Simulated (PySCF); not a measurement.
# The cost of calculations on C4H12GeP

C4H12GeP (SMILES CCCC[P-][GeH3]) has 18 atoms, and is taken here with a charge of −1 and with spin multiplicity 1. An NMR calculation at the PBE0/pcSseg-1 level (193 basis functions) needed 58 s in PySCF, on 1 thread of an Arm Neoverse N1.

Neighbour distances include: Ge–P 2.24 Å, C–P 1.88 Å, C–C 1.52 to 1.53 Å, Ge–H 1.54 to 1.56 Å. NMR calculations, run with PySCF 2.14.0 (with in-house routines). Settings: density fitting.
- B97-D (ANO-RCC-VDZP, 161 functions; continuum solvent, methanol): 47 s on 1 thread of an Intel Xeon at 2.6 GHz; mean C shielding 153.0 ppm, mean H shielding 29.78 ppm, HOMO–LUMO gap 3.19 eV
- PBE0 (pcSseg-1, 193 functions; also field gradients and a triplet excitation): 58 s on 1 thread of an Arm Neoverse N1; mean C shielding 154.8 ppm, mean H shielding 29.80 ppm, HOMO–LUMO gap 4.20 eV

No ratio is drawn from the two times, since the runs differ in hardware and settings.

Each time is the wall time of a single run on a shared host, where other jobs can slow it. Results belong to these settings; their convergence is not shown here.
